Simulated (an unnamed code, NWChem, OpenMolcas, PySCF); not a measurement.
How long does CCSD(T) take for CH6AlOSi?

CH6AlOSi has 10 atoms, and is taken here with a charge of +1 and with spin multiplicity 1. A run at the CCSD(T)/def2-SVP level (94 basis functions) took 20 s in the unnamed code, on 1 thread of an Arm Neoverse V2.

Neighbour distances include: Si–O 1.62 Å, Al–O 1.70 Å, Al–C 1.97 Å, Si–H 1.49 Å. Single points, run with the unnamed code. Settings: def2-SVP (94 functions). Each run used 1 thread of an Arm Neoverse V2.

Method   Energy (hartree)  Correlation energy (hartree)  HOMO–LUMO gap (eV)  Wall time  Notes
PBE      −647.94811        –                             1.57                6.3 s
SVWN5    −645.22706        –                             1.49                4.2 s
r²SCAN   −648.26342        –                             1.93                12 s
HF       −646.62342        –                             9.45                2.5 s
B3LYP    −648.42777        –                             3.02                7.8 s
BHLYP    −648.32171        –                             5.38                9.6 s
ωB97M-V  −648.28805        –                             7.46                94 s
B2PLYP   −648.02166        –                             –                   12 s       12 frozen orbitals
MP2      −647.09899        −0.47557                      –                   2.6 s      12 frozen orbitals
RPA@PBE  −647.39984        −0.82315                      –                   13 s       12 frozen orbitals
CCSD(T)  −647.15682        −0.53339                      –                   20 s       12 frozen orbitals

At the same numerical settings on the same kind of machine, B2PLYP took about 2.0 times as long as PBE, MP2 about 0.41 times and RPA@PBE about 2.0 times. A ratio under one can come from fewer iterations or a quieter host. No ratio to PBE is drawn for CCSD(T), since the runs differ in settings. MP2 gives 89 % of the correlation energy of CCSD(T).

The geometry is the same as above. Single points, computed with PySCF 2.14.0. Settings: def2-SVP (94 functions). Each run used 1 thread of an Intel Xeon at 2.7 GHz.

Method  Energy (hartree)  HOMO–LUMO gap (eV)  Notes
PBE     −647.94811        1.57
r²SCAN  −648.26341        1.93
B3LYP   −648.42777        3.02
B2PLYP  −648.02166        –                   12 frozen orbitals

The geometry is the same as above. Single points, computed with OpenMolcas 26.06. Settings: def2-SVP (94 functions). Hardware for each run: 1 thread of an AMD EPYC 7R43 (Zen 3).

Method   Energy (hartree)  Correlation energy (hartree)  HOMO–LUMO gap (eV)  Notes
PBE      −647.94811        –                             1.57
r²SCAN   −648.26343        –                             1.93
HF       −646.62342        –                             9.45
PBE0     −648.00856        –                             3.46
B2PLYP   −648.02166        –                             –                   12 frozen orbitals
MP2      −647.09899        −0.47557                      –                   12 frozen orbitals
CCSD(T)  −647.15682        −0.53339                      –                   12 frozen orbitals

MP2 gives 89 % of the correlation energy of CCSD(T).

The geometry is the same as above. Single points, run with NWChem 7.3.0. Settings: def2-SVP (94 functions). Each one ran with 1 thread of an AMD EPYC 7R43 (Zen 3).

Method   Energy (hartree)  Correlation energy (hartree)  HOMO–LUMO gap (eV)  Notes
HF       −646.62342        –                             9.45
PBE0     −648.00856        –                             –
MP2      −647.09899        −0.47557                      –                   12 frozen orbitals
CCSD(T)  −647.15682        −0.53339                      –                   12 frozen orbitals

No ratio to HF is drawn for PBE0, MP2 or CCSD(T), since the runs differ in settings. MP2 gives 89 % of the correlation energy of CCSD(T).

The CCSD(T) (unnamed code) run was launched with:
    dft run job.yaml --threads 1 --pin off --max-ram 3480MiB --events-out events.jsonl --progress --plain --runs-dir runs

Each time is the wall time of a single run on a host shared with other jobs, which makes it rough. The times of the unnamed code are those of a development build of December 2026. Unless noted, its times include a search for a lower state from other starts. Results belong to these settings; their convergence is not shown here.
